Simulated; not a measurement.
How long does HSE06 take for Ga47SiN48?

The system is a supercell of composition Ga47SiN48 with a charge of −1 per cell. A run at the HSE06 level (96 atoms, 1×1×1 shifted k mesh) took 36 s, on one NVIDIA GB200 GPU and 8 threads of an Arm Neoverse V2. Every run below took under a minute.

Cell: 96 atoms, edges of 9.548, 11.025 and 10.371 Å, angles of 90°, 11.37 Å³ per atom. Single points with forces, populations and analysis of states, run with an electronic-structure code. Settings: a 1×1×1 shifted k mesh; no spin polarisation; symmetry off. Each one ran with one NVIDIA GB200 GPU and 8 threads of an Arm Neoverse V2.

Method  Basis        Gap (eV)  Largest force (eV/Å)  Wall time
r²SCAN  PAW, 500 eV  1.10      0.123                 4.5 s
HSE06   PAW, 420 eV  1.28      0.149                 36 s

No ratio is drawn from the two times, since the runs differ in settings. At one k point in this cell, the results of HSE06 may be off.

The HSE06 run was launched with:
    dft run in.yaml --threads 8 --pin off --max-ram 118750MiB --runs-dir r --events-out ev --progress --plain --backend cuda --devices 0, --max-vram 170GiB

Times are wall-clock times, each measured once on a shared host, where other jobs can slow it. Other jobs may have used the GPU too. The times of the program are those of a development build of December 2026. Gaps lie between the cell's highest filled and lowest empty level on the k mesh. Results belong to these settings; their convergence is not shown here.
